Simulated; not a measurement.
# Li2TiO2 at 2 levels of theory: results, times and hardware

The system is a crystal of composition Li2TiO2. A run at the r²SCAN level (10 atoms, 12×12×4 k mesh) finished in 30 s, on 1 thread of an Arm Neoverse V1.

Cell: 10 atoms, space group P6_3/mmc, edges of 2.996, 2.996 and 11.108 Å, angles of 90°, 90° and 120°, 8.63 Å³ per atom. Single points with forces and stress, run with an electronic-structure code. Settings: no spin polarisation. Hardware for each run: 1 thread of an Arm Neoverse V1.

| Method | Basis | k mesh | Gap (eV) | Pressure (GPa) | Largest force (eV/Å) | Wall time |
| --- | --- | --- | --- | --- | --- | --- |
| PBE | PAW, 420 eV | 6×6×2 | 0.91 | 0.0 | 0.004 | 3.6 s |
| r²SCAN | PAW, 500 eV | 12×12×4 | 1.09 | −3.8 | 0.011 | 30 s |

No cost ratio is given, since the runs differ in settings.

The r²SCAN run was launched with `dft run input.yaml --threads 1 --pin off --max-ram 2560MiB --backend cpu --events-out ev --progress --plain --runs-dir out`.

Each time is the wall time of a single run on a host shared with other jobs, which makes it rough. The times of the program are those of a development build of December 2026. Gaps are read on the k mesh, which can miss the band edges. The results hold for the settings shown, and need not be converged.
